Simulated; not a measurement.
# How long does r²SCAN take for CH2MgNSi?

CH2MgNSi (SMILES [C][N]1[MgH][SiH]1) has 6 atoms, and is taken here as neutral and with spin multiplicity 2. A run at the r²SCAN-D4/def2-SVP level (74 basis functions) finished in 2.0 s, on 2 threads of an Intel Xeon at 2.7 GHz. Every run below took under ten seconds.

Neighbour distances include: Mg–Si 2.47 Å, Si–N 1.76 Å, Mg–N 2.50 Å, C–N 1.18 Å. Single points, computed with an electronic-structure code. Settings: unrestricted. Each one ran with 2 threads of an Intel Xeon at 2.7 GHz.
- r²SCAN-D4 (def2-SVP, 74 functions; no search from other starts): 2.0 s; energy −583.20039 hartree
- HF (STO-3G, 30 functions): 0.25 s; energy −574.93332 hartree

No ratio is drawn from the two times, since the runs differ in settings.

The r²SCAN-D4/def2-SVP run was launched with `dft run input.yaml --threads 2 --pin off --max-ram 4350MiB --events-out events.jsonl --progress --plain --runs-dir runs`.

Times are wall-clock times, each measured once on a host shared with other jobs, which makes it rough. The times of the program are those of a development build of December 2026. Unless noted, its times include a search for a lower state from other starts. The results hold for the settings shown, and need not be converged.
